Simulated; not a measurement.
# AlNHOI: results and run times by method

AlNHOI has 5 atoms, and is taken here as neutral and with spin multiplicity 1. A run at the r²SCAN-D4/def2-SVP level (77 basis functions) finished in 5.4 s, on 1 thread of an AMD EPYC (Zen 3). Every run below took under ten seconds.

Neighbour distances include: Al–I 2.52 Å, Al–O 1.82 Å, Al–N 1.71 Å, N–O 1.63 Å. Single points, run with an electronic-structure code. Each one ran with 1 thread of an AMD EPYC (Zen 3).
- r²SCAN-D4 (def2-SVP, 77 functions; no search from other starts; core potential): 5.4 s; energy −670.48459 hartree
- HF (STO-3G, 47 functions): 2.4 s; energy −7217.80121 hartree

No cost ratio is given, since the runs differ in settings. A busy host probably lengthened the run of HF/STO-3G.

The r²SCAN-D4/def2-SVP run was launched with `dft run input.yaml --threads 1 --pin off --max-ram 2610MiB --events-out events.jsonl --progress --plain --runs-dir runs`.

Times are wall-clock times, each measured once on a shared host, where other jobs can slow it. The times of the program are those of a development build of December 2026. Unless noted, its times include a search for a lower state from other starts. The results hold for the settings shown, and need not be converged.
